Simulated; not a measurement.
# How long does HSE06 take for IrS2?

The system is a periodic cell of composition IrS2. A run at the HSE06 level (6 atoms, 6×4×4 k mesh) took 29 min, on 1 thread of an Intel Xeon 6975P-C (Granite Rapids).

Cell: 6 atoms, space group P-1, edges of 3.591, 5.760 and 6.708 Å, angles of 97.8°, 103.1° and 96.3°, 22.08 Å³ per atom. Single points, computed with an electronic-structure code. Settings: no spin polarisation. Hardware for each run: 1 thread of an Intel Xeon 6975P-C (Granite Rapids).

| Method | Basis | k mesh | Gap (eV) | Pressure (GPa) | Largest force (eV/Å) | Wall time | Notes |
| --- | --- | --- | --- | --- | --- | --- | --- |
| PBE | PAW, 420 eV | 10×6×6 | 0.57 | – | – | 19 s | started from an earlier run; also analysis of states |
| r²SCAN | PAW, 500 eV | 10×6×6 | 0.69 | – | – | 41 s | started from an earlier run; also analysis of states |
| HSE06 | PAW, 420 eV | 6×4×4 | 1.47 | −4.2 | 0.500 | 29 min | also forces, stress, bands on a path, DOS and populations |

No ratio to PBE is drawn for r²SCAN or HSE06, since the runs differ in settings. The forces show that the atoms are well away from equilibrium.

The HSE06 run was launched with `dft run input.yaml --threads 1 --pin off --max-ram 2560MiB --backend cpu --events-out ev --progress --plain --runs-dir out`.

Each time is the wall time of a single run on a shared host, where other jobs can slow it. The program was a development build of December 2026, and later builds may differ in speed. Gaps are read on the k mesh, which can miss the band edges. The results hold for the settings shown, and need not be converged.
